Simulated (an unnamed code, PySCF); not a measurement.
# The cost of calculations on GeSiNH5ClF

GeSiNH5ClF (SMILES F[SiH](Cl)[NH][GeH3]) has 10 atoms, and is taken here as neutral and with spin multiplicity 1. A run at the CCSD(T)/def2-TZVPP level (264 basis functions) finished in 6.2 min in the unnamed code, on 4 threads of an Arm Neoverse V1.

Neighbour distances include: Ge–N 1.85 Å, Si–Cl 2.04 Å, Si–F 1.59 Å, Si–N 1.69 Å. Single points, run with the unnamed code. Hardware for each run: 4 threads of an Arm Neoverse V1.

| Method | Basis | Energy (hartree) | Correlation energy (hartree) | HOMO–LUMO gap (eV) | Dipole (D) | Wall time | Notes |
| --- | --- | --- | --- | --- | --- | --- | --- |
| PBE-D4 | def2-TZVPP (264 functions) | −2983.73534 | – | 5.88 | 2.46 | 3.4 s | also forces |
| r²SCAN-D4 | def2-TZVPP (264 functions) | −2984.42019 | – | 6.58 | 2.51 | 7.0 s | also forces |
| B3LYP-D4 | def2-TZVPP (264 functions) | −2984.65259 | – | 7.62 | 2.54 | 9.5 s | also forces |
| PBE0-D4 | def2-TZVPP (264 functions) | −2983.86340 | – | 8.12 | – | 13 s |  |
| ωB97X-V | def2-TZVPP (264 functions) | −2984.20076 | – | 12.52 | – | 13 s |  |
| B2PLYP | def2-TZVPP (264 functions) | −2983.84065 | – | – | – | 8.0 s | 21 frozen orbitals |
| MP2 | def2-QZVPP (493 functions) | −2982.29831 | −1.35987 | – | – | 44 s | 21 frozen orbitals |
| CCSD(T) | def2-TZVPP (264 functions) | −2981.97121 | −1.10512 | – | – | 6.2 min | 21 frozen orbitals |

On like hardware and at like settings, r²SCAN-D4/def2-TZVPP took about 2.1 times as long as PBE-D4/def2-TZVPP, and B3LYP-D4/def2-TZVPP about 2.8 times. No ratio to PBE-D4/def2-TZVPP is drawn for the other higher levels, since the runs differ in settings.

Neighbour distances at the start include: Ge–N 1.87 Å, Si–Cl 2.07 Å, Si–F 1.64 Å, Si–N 1.72 Å. Geometry optimisations, run with the unnamed code.

| Method | Basis | Energy (hartree) | Dipole (D) | Wall time | Hardware |
| --- | --- | --- | --- | --- | --- |
| r²SCAN-D4 | def2-SVP (121 functions) | −2983.69580 | 2.62 | 81 s | 1 thread, Intel Xeon Platinum 8581C (Emerald Rapids) |
| PBE0-D4 | def2-TZVP (214 functions) | −2983.86137 | 2.56 | 76 s | 4 threads, Arm Neoverse V1 |

No ratio is drawn from the two times, since the runs differ in hardware and settings.

Neighbour distances include: Ge–N 1.85 Å, Si–Cl 2.04 Å, Si–F 1.59 Å, Si–N 1.69 Å. Single points with forces, computed with PySCF 2.14.0. Each one ran with 1 thread of an Intel Xeon at 2.5 GHz (Skylake/Cascade Lake).

| Method | Basis | Energy (hartree) | HOMO–LUMO gap (eV) | Dipole (D) |
| --- | --- | --- | --- | --- |
| PBE | 3-21G (76 functions) | −2968.91179 | 5.99 | 3.25 |
| HF | def2-SVP (121 functions) | −2980.13227 | 15.00 | 2.80 |
| PBE0 | def2-SVP (121 functions) | −2983.12809 | 8.35 | 2.58 |

The CCSD(T)/def2-TZVPP run was launched with `dft run in.yaml --threads 4 --pin off --events-out ev --progress --plain --max-ram 10444MiB`.

Times are wall-clock times, each measured once on a shared host, where other jobs can slow it. The times of the unnamed code are those of a development build of December 2026. Unless noted, its times include a search for a lower state from other starts. Results belong to these settings; their convergence is not shown here.
